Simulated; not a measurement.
What PBE0 and CCSD(T) cost for AlSn2H7

AlSn2H7 has 10 atoms, and is taken here as neutral and with spin multiplicity 1. A run at the CCSD(T)/def2-SVP level (105 basis functions) took 14 s, on 2 threads of an Arm Neoverse V1. Every run below took under a minute.

Neighbour distances: Sn–Sn 3.36 Å, Al–Sn 2.67 Å, Sn–H 1.72 to 1.95 Å, Al–H 1.59 to 1.78 Å. Single points, computed with an electronic-structure code. Settings: core potential. Each run used 2 threads of an Arm Neoverse V1.

Method   Basis                       Energy (hartree)  Correlation energy (hartree)  HOMO–LUMO gap (eV)  Dipole (D)  Wall time  Notes
PBE0     def2-TZVPD (218 functions)  −675.10285        –                             4.93                1.68        11 s       also forces
MP2      def2-TZVPP (240 functions)  −673.42901        −0.76784                      –                   –           8.1 s      13 frozen orbitals
CCSD(T)  def2-SVP (105 functions)    −672.93827        −0.38159                      –                   –           14 s       13 frozen orbitals

No ratio to PBE0/def2-TZVPD is drawn for MP2/def2-TZVPP or CCSD(T)/def2-SVP, since the runs differ in settings.

The CCSD(T)/def2-SVP run was launched with:
    dft run input.yaml --threads 2 --pin off --max-ram 4350MiB --events-out events.jsonl --progress --plain --runs-dir runs

Each time is the wall time of a single run on a host shared with other jobs, which makes it rough. The program was a development build of December 2026, and later builds may differ in speed. Unless noted, its times include a search for a lower state from other starts. The results hold for the settings shown, and need not be converged.
